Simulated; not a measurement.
# MgSi32 at 4 levels of theory: results, times and hardware

The system is a supercell of composition MgSi32 with a charge of +1 per cell. A run at the HSE06 level (33 atoms, 1×1×1 shifted k mesh) needed 23 s, on one NVIDIA H100 GPU and 2 threads of an AMD EPYC 7R13 (Zen 3), building on an earlier run.

Cell: 33 atoms, edges of 9.474 Å, angles of 109.5°, 19.84 Å³ per atom. Single points with forces, computed with an electronic-structure code. Settings: a 1×1×1 shifted k mesh; spin-polarised; total moment held. Hardware for each run: one NVIDIA H100 GPU and 2 threads of an AMD EPYC 7R13 (Zen 3).

| Method | Basis | Gap (eV) | Largest force (eV/Å) | Net moment (μB) | Wall time | Notes |
| --- | --- | --- | --- | --- | --- | --- |
| LDA | PAW (an earlier set), 420 eV | 0.09 | 0.076 | 1.00 | 2.2 s |  |
| PBE | PAW (an earlier set), 550 eV | 0.15 | 0.007 | 1.00 | 2.8 s |  |
| r²SCAN | PAW (an earlier set), 500 eV | 0.26 | 0.071 | 1.00 | 2.8 s |  |
| HSE06 | PAW (an earlier set), 420 eV | – | 0.045 | – | 23 s | started from an earlier run; also populations, field gradients and analysis of states |

No ratio to PBE is drawn for r²SCAN or HSE06, since the runs differ in settings. At one k point in this cell, the results of HSE06 may be off.

Another structure of this composition, at the start: 33 atoms, edges of 9.429 Å, angles of 109.5°, 19.55 Å³ per atom. Relaxation of the atoms, computed with an electronic-structure code. Further output: populations and fields on a grid. Settings: plane waves to 500 eV with PAW; a 2×2×2 shifted k mesh; spin-polarised. r²SCAN took 3.7 min on 8 threads of an AMD EPYC (Zen 3). Result: no gap, net moment 0.50 μB.

The r²SCAN (relaxation) run was launched with `dft run input.yaml --threads 8 --pin off --max-ram 20480MiB --backend cpu --events-out ev --progress --plain --runs-dir out`.

Times are wall-clock times, each measured once on a shared host, where other jobs can slow it. Other jobs may have used the GPU too. The times of the program are those of a development build of December 2026. With spin, its times can include a search for a lower state. Gaps lie between the cell's highest filled and lowest empty level on the k mesh. The 1×1×1 mesh is coarse, and a denser one would cost more. Some runs may not have reached the lowest state. The results hold for the settings shown, and need not be converged.
